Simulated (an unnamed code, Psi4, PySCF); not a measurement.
The cost of calculations on BSiH4

BSiH4 has 6 atoms, and is taken here with a charge of +1 and with spin multiplicity 1. A run at the MRCISD+Q(8,8)/cc-pVDZ level (52 basis functions) took 8.5 s in the unnamed code, on 1 thread of an Intel Xeon 6975P-C (Granite Rapids).

Neighbour distances: B–Si 1.91 Å, Si–H 1.48 Å, B–H 1.16 Å. Single points, run with the unnamed code. Settings: STO-3G (18 functions). Hardware for each run: 1 thread of an Intel Xeon Platinum 8259CL (Cascade Lake).

Method    Energy (hartree)  Correlation energy (hartree)  Wall time  Notes
PBE       −312.48869        –                             1.7 s
revPBE    −312.63887        –                             1.4 s
r²SCAN    −312.65725        –                             2.3 s
HF        −311.96996        –                             0.16 s
B3LYP     −312.71513        –                             2.1 s
HSE06     −312.53367        –                             2.0 s
PBE0      −312.54225        –                             1.6 s
B2PLYP    −312.51224        –                             2.1 s      6 frozen orbitals
MP2       −312.03989        −0.06992                      0.16 s     6 frozen orbitals
RPA@PBE   −312.13305        −0.18816                      2.1 s      6 frozen orbitals
CCSD(T)   −312.07580        −0.10583                      0.22 s     6 frozen orbitals
CCSDT     −312.07644        −0.10648                      0.44 s     6 frozen orbitals
CCSDT(Q)  −312.07650        −0.10653                      0.52 s     6 frozen orbitals
CCSDTQ    −312.07648        −0.10651                      4.5 s      6 frozen orbitals
full CI   −312.07647        –                             4.8 s      6 frozen orbitals

On like hardware and at like settings, r²SCAN took about 1.4 times as long as PBE, and PBE0 about as long. No ratio to PBE is drawn for some of the others, because of different settings, a very short run or possibly different loads on the hosts. CCSDTQ lies 0.68 millihartree below CCSD(T).

The geometry is the same as above. Single points, computed with PySCF 2.14.0. Settings: STO-6G (18 functions). Each run used 1 thread of an Arm Neoverse V1.

Method   Energy (hartree)  Correlation energy (hartree)  HOMO–LUMO gap (eV)  Notes
PBE      −315.05299        –                             3.34
r²SCAN   −315.22378        –                             3.88
B3LYP    −315.28032        –                             5.03
B2PLYP   −315.06996        –                             –                   6 frozen orbitals
MP2      −314.58403        −0.07034                      –                   6 frozen orbitals
CISD     −314.61292        −0.09923                      –                   6 frozen orbitals
CCSD(T)  −314.62022        −0.10654                      –                   6 frozen orbitals
CCSDTQ   −314.62091        −0.10722                      –                   6 frozen orbitals

CCSDTQ lies 0.69 millihartree below CCSD(T).

The geometry is the same as above. Single points, computed with Psi4 1.11. Settings: def2-TZVP (92 functions).

Method  Energy (hartree)  Correlation energy (hartree)  HOMO–LUMO gap (eV)  Hardware                                        Notes
revPBE  −316.27183        –                             3.07                1 thread, AMD EPYC 9R45 (Zen 5)
r²SCAN  −316.28402        –                             3.51                1 thread, AMD EPYC 9R45 (Zen 5)                 also forces
PBE0    −316.16864        –                             5.09                1 thread, AMD EPYC 9R45 (Zen 5)
MP3     −315.78895        −0.21394                      –                   1 thread, Intel Xeon Platinum 8375C (Ice Lake)  6 frozen orbitals

No ratio to revPBE is drawn for r²SCAN, PBE0 or MP3, since the runs differ in hardware or settings.

Another geometry was used too. Neighbour distances: B–Si 1.98 Å, Si–H 1.49 Å, B–H 1.19 Å. Single points, computed with the unnamed code. Settings: cc-pVDZ (52 functions). Each run used 1 thread of an Intel Xeon 6975P-C (Granite Rapids).

Method         Energy (hartree)  HOMO–LUMO gap (eV)  Wall time  Notes
PBE            −316.11607        3.02                0.42 s
MRCISD+Q(8,8)  −315.76703        –                   8.5 s      frozen core

No cost ratio is given, because of a very short run.

The MRCISD+Q(8,8)/cc-pVDZ run was launched with:
    dft run in.yaml --threads 1 --pin off --events-out ev --progress --plain --max-ram 2393MiB

Each time is the wall time of a single run on a shared host, where other jobs can slow it. The unnamed code was a development build of December 2026, and later builds may differ in speed. Unless noted, its times include a search for a lower state from other starts. Results belong to these settings; their convergence is not shown here.
